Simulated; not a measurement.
# What PBE and CCSD(T) cost for C5H15NSn

C5H15NSn has 22 atoms, and is taken here as neutral and with spin multiplicity 1. A run at the CCSD(T)/def2-SVP level (185 basis functions) finished in 2.8 s, on one NVIDIA H100 GPU and 2 threads of an AMD EPYC 7R13 (Zen 3), building on an earlier run. Every run below took under ten seconds.

Neighbour distances: Sn–N 2.06 Å, Sn–C 2.15 to 2.16 Å, C–N 1.44 Å, C–H 1.10 to 1.12 Å. Single points, run with an electronic-structure code. Settings: no search from other starts. Hardware for each run: one NVIDIA H100 GPU and 2 threads of an AMD EPYC 7R13 (Zen 3).

| Method | Basis | Energy (hartree) | Correlation energy (hartree) | HOMO–LUMO gap (eV) | Dipole (D) | Wall time | Notes |
| --- | --- | --- | --- | --- | --- | --- | --- |
| PBE-D4 | def2-TZVP (326 functions) | −468.35228 | – | 3.91 | – | 2.3 s | core potential; started from an earlier run |
| revPBE-D4 | def2-TZVP (326 functions) | −468.71289 | – | 3.95 | – | 2.4 s | core potential; started from an earlier run |
| r²SCAN-D4 | def2-TZVP (326 functions) | −468.62323 | – | 4.63 | – | 2.5 s | core potential; started from an earlier run |
| HF | STO-3G (72 functions) | −6212.87339 | – | 17.24 | – | 1.1 s |  |
| BHLYP-D4 | def2-TZVP (326 functions) | −468.48009 | – | 7.87 | – | 2.6 s | core potential; started from an earlier run |
| PBE0-D4 | def2-TZVP (326 functions) | −468.40399 | – | 6.01 | 0.98 | 2.4 s | core potential; started from an earlier run; also forces |
| r²SCANh-D4 | def2-TZVP (326 functions) | −468.60251 | – | 5.40 | – | 3.1 s | core potential; started from an earlier run |
| MP2 | def2-TZVP (326 functions) | −467.35238 | −1.40664 | – | – | 2.2 s | 10 frozen orbitals; core potential; started from an earlier run |
| RPA@PBE | def2-TZVP (326 functions) | −468.13139 | −2.26433 | – | – | 3.6 s | 10 frozen orbitals; core potential; started from an earlier run |
| CCSD(T) | def2-SVP (185 functions) | −466.80558 | −1.14823 | – | – | 2.8 s | 10 frozen orbitals; core potential; started from an earlier run |

No ratio to PBE-D4/def2-TZVP is drawn for the higher levels, because of different settings or a start from an earlier run.

The CCSD(T)/def2-SVP run was launched with `dft run in.yaml --threads 2 --pin off --events-out ev --progress --plain --max-ram 22528MiB --backend cuda --devices 0, --max-vram 18GiB`.

Times are wall-clock times, each measured once on a host shared with other jobs, which makes it rough. Other jobs may have used the GPU too. The program was a development build of December 2026, and later builds may differ in speed. Results belong to these settings; their convergence is not shown here.
